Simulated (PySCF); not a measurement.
# C8H9N at 2 levels of theory: results, times and hardware

C8H9N (SMILES C#CC=C(C#N)CCC) has 18 atoms, and is taken here as neutral and with spin multiplicity 1. A TDDFT calculation at the PBE0/def2-SVPD level (252 basis functions) finished in 47 s in PySCF, on 1 thread of an Arm Neoverse V1.

Neighbour distances: C–N 1.15 Å, C–C 1.20 to 1.53 Å, C–H 1.05 to 1.09 Å. TDDFT calculations with polarisability, computed with PySCF 2.14.0 (with in-house routines). Settings: density fitting. Each one ran with 1 thread of an Arm Neoverse V1.
- OPBE (pcSseg-0, 99 functions; 1 singlet; Tamm–Dancoff): 16 s; lowest singlet excitation 4.69 eV, HOMO–LUMO gap 3.68 eV
- PBE0 (def2-SVPD, 252 functions; 6 singlets and 2 triplets): 47 s; lowest singlet excitation 4.86 eV, HOMO–LUMO gap 5.31 eV

No ratio is drawn from the two times, since the runs differ in settings.

Times are wall-clock times, each measured once on a shared host, where other jobs can slow it. Results belong to these settings; their convergence is not shown here.
